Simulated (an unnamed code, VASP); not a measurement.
# Timings for GaSi15O32: PBE, HSE06 and more

The system is a supercell of composition GaSi15O32 with a charge of −1 per cell. A run at the HSE06 level (48 atoms, 1×1×1 k mesh) finished in 22 s in the unnamed code, on 8 threads of an Intel Xeon Platinum 8259CL (Cascade Lake), building on an earlier run.

Cell: 48 atoms, edges of 10.098 Å, angles of 119.6°, 119.6° and 90.7°, 15.27 Å³ per atom. Single points with forces, run with the unnamed code. Settings: a 1×1×1 k mesh; no spin polarisation. Hardware for each run: 8 threads of an Intel Xeon Platinum 8259CL (Cascade Lake).
- PBE (plane waves to 420 eV with PAW (an earlier set); started from an earlier run): 1.7 s; gap 4.91 eV, largest force 0.010 eV/Å
- r²SCAN (plane waves to 500 eV with PAW (an earlier set)): 5.5 s; gap 5.52 eV, largest force 0.393 eV/Å
- HSE06 (plane waves to 420 eV with PAW (an earlier set); started from an earlier run; also populations and analysis of states): 22 s; gap 6.69 eV, largest force 0.509 eV/Å

No ratio to PBE is drawn for r²SCAN or HSE06, since the runs differ in settings. The gap is 1.78 eV wider with HSE06 than with PBE.

The cell is the same as above. Single points with forces and stress, computed with VASP 6.6.1. Settings: a 1×1×1 k mesh; no spin polarisation.
- PBE (plane waves to 520 eV with PAW (Ga_d, O, Si)): largest force 0.076 eV/Å
- r²SCAN (plane waves to 580 eV with PAW (Ga_d, O, Si)): largest force 0.346 eV/Å
- HSE06 (plane waves to 520 eV with PAW (Ga_d, O, Si); PRECFOCK = Fast): largest force 0.480 eV/Å

The HSE06 (unnamed code) run was launched with `dft run input.yaml --threads 8 --pin off --max-ram 18841MiB --backend cpu --events-out ev --progress --plain --runs-dir out`.

Each time is the wall time of a single run on a shared host, where other jobs can slow it. The times of the unnamed code are those of a development build of December 2026. Gaps lie between the cell's highest filled and lowest empty level on the k mesh. The 1×1×1 mesh is coarse, and a denser one would cost more. Results belong to these settings; their convergence is not shown here.
